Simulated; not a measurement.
# SrSc2O4: results and run times by method

The system is a crystal of composition SrSc2O4. A run at the HSE06 level (14 atoms, 6×6×2 k mesh) needed 2.5 min, on one NVIDIA H100 GPU and 2 threads of an AMD EPYC 7R13 (Zen 3). Every run below took under five minutes.

Cell: 14 atoms, space group Cmcm, edges of 5.460, 5.460 and 10.600 Å, angles of 90°, 90° and 146.1°, 12.57 Å³ per atom. Single points with forces, stress and bands on a path, computed with an electronic-structure code. Settings: no spin polarisation. Each run used one NVIDIA H100 GPU and 2 threads of an AMD EPYC 7R13 (Zen 3).
- PBE (plane waves to 420 eV with PAW; 8×8×4 mesh): 10 s; gap 2.82 eV, pressure 3.0 GPa, largest force 0.097 eV/Å
- r²SCAN (plane waves to 500 eV with PAW; 8×8×4 mesh): 14 s; gap 3.32 eV, pressure 0.0 GPa, largest force 0.004 eV/Å
- HSE06 (plane waves to 420 eV with PAW; 6×6×2 mesh): 2.5 min; gap 4.46 eV, pressure −0.6 GPa, largest force 0.100 eV/Å
- PBE0 (plane waves to 420 eV with PAW; 6×6×2 mesh; also fields on a grid): 2.3 min; gap 5.21 eV, pressure −0.7 GPa, largest force 0.097 eV/Å

No ratio to PBE is drawn for r²SCAN, HSE06 or PBE0, since the runs differ in settings.

Starting cell: 14 atoms, space group Cmcm, edges of 5.497, 5.497 and 10.664 Å, angles of 90°, 90° and 146.1°, 12.83 Å³ per atom. Relaxations of cell and atoms, run with an electronic-structure code. Settings: an 8×8×2 k mesh; no spin polarisation. Each run used one NVIDIA H100 GPU and 2 threads of an AMD EPYC 7R13 (Zen 3).
- PBEsol (plane waves to 420 eV with PAW): 1.9 min; relaxed volume 12.36 Å³/atom, gap 2.73 eV
- r²SCAN (plane waves to 500 eV with PAW): 31 s; relaxed volume 12.57 Å³/atom, gap 3.32 eV

No cost ratio is given, since the runs differ in settings.

Each time is the wall time of a single run on a shared host, where other jobs can slow it. Other jobs may have used the GPU too. The times of the program are those of a development build of December 2026. Gaps are read on the k mesh, which can miss the band edges. The results hold for the settings shown, and need not be converged.
